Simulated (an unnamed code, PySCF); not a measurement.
# Timings for C2H4N2: r²SCAN, CCSD(T) and more

C2H4N2 (SMILES C=NN=C) has 8 atoms, and is taken here as neutral and with spin multiplicity 1. A run at the CCSD(T)/def2-TZVP level (148 basis functions) finished in 18 s in the unnamed code, on 2 threads of an Intel Xeon at 2.7 GHz.

Neighbour distances: N–N 1.27 Å, C–N 1.26 Å, C–H 1.08 to 1.09 Å. Single points, computed with the unnamed code. Hardware for each run: 2 threads of an Intel Xeon at 2.7 GHz.
- r²SCAN-D4 (def2-SVP, 76 functions; no search from other starts): 0.82 s; energy −187.78690 hartree
- HF (STO-3G, 24 functions): 0.12 s; energy −184.47124 hartree

No ratio is drawn from the two times, since the runs differ in settings.

Another geometry was used too. Neighbour distances: N–N 1.29 Å, C–N 1.26 Å, C–H 1.07 to 1.14 Å. TDDFT calculation with polarisability, run with PySCF 2.14.0 (with in-house routines). Settings: def2-SVPD (112 functions); density fitting; CAM-B3LYP (5 singlets and 2 triplets). Result: lowest singlet excitation 4.49 eV, HOMO–LUMO gap 8.61 eV.

Another geometry was used too. Neighbour distances: N–N 1.34 Å, C–N 1.27 Å, C–H 1.09 to 1.10 Å. Single point, computed with the unnamed code. Settings: def2-TZVP (148 functions). CCSD(T) (4 frozen orbitals) took 18 s on 2 threads of an Intel Xeon at 2.7 GHz. Result: energy −187.72293 hartree, correlation energy −0.77247 hartree.

The CCSD(T)/def2-TZVP run was launched with `dft run input.yaml --threads 2 --pin off --max-ram 4350MiB --events-out events.jsonl --progress --plain --runs-dir runs`.

Times are wall-clock times, each measured once on a shared host, where other jobs can slow it. The times of the unnamed code are those of a development build of December 2026. Unless noted, its times include a search for a lower state from other starts. The results hold for the settings shown, and need not be converged.
